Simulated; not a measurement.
# BrF5: results and run times by method

The system is a crystal of composition BrF5. A relaxation of cell and atoms at the r²SCAN+rVV10 level (6 atoms, 6×6×8 k mesh) finished in 41 s, on 2 threads of an Arm Neoverse V2. Every run below took under a minute.

Starting cell: 6 atoms, space group P-62m, edges of 4.552, 4.552 and 3.387 Å, angles of 90°, 90° and 120°, 10.13 Å³ per atom. Relaxation of cell and atoms, computed with an electronic-structure code. Settings: plane waves to 500 eV with PAW; a 6×6×8 k mesh; no spin polarisation. r²SCAN+rVV10 took 41 s on 2 threads of an Arm Neoverse V2. Result: relaxed volume 9.92 Å³/atom, no gap.

Starting cell: 6 atoms, space group P-62m, edges of 4.782, 4.782 and 4.469 Å, angles of 90°, 90° and 120°, 14.75 Å³ per atom. Relaxation of cell and atoms, computed with an electronic-structure code. Further output: fields on a grid. Settings: plane waves to 420 eV with PAW; a 6×6×6 k mesh; no spin polarisation. PBEsol took 35 s on 2 threads of an Arm Neoverse V2. Result: relaxed volume 10.13 Å³/atom, no gap.

The r²SCAN+rVV10 run was launched with `dft run input.yaml --threads 2 --pin off --max-ram 2211MiB --backend cpu --events-out ev --progress --plain --runs-dir out`.

Each time is the wall time of a single run on a shared host, where other jobs can slow it. The times of the program are those of a development build of December 2026. The results hold for the settings shown, and need not be converged.
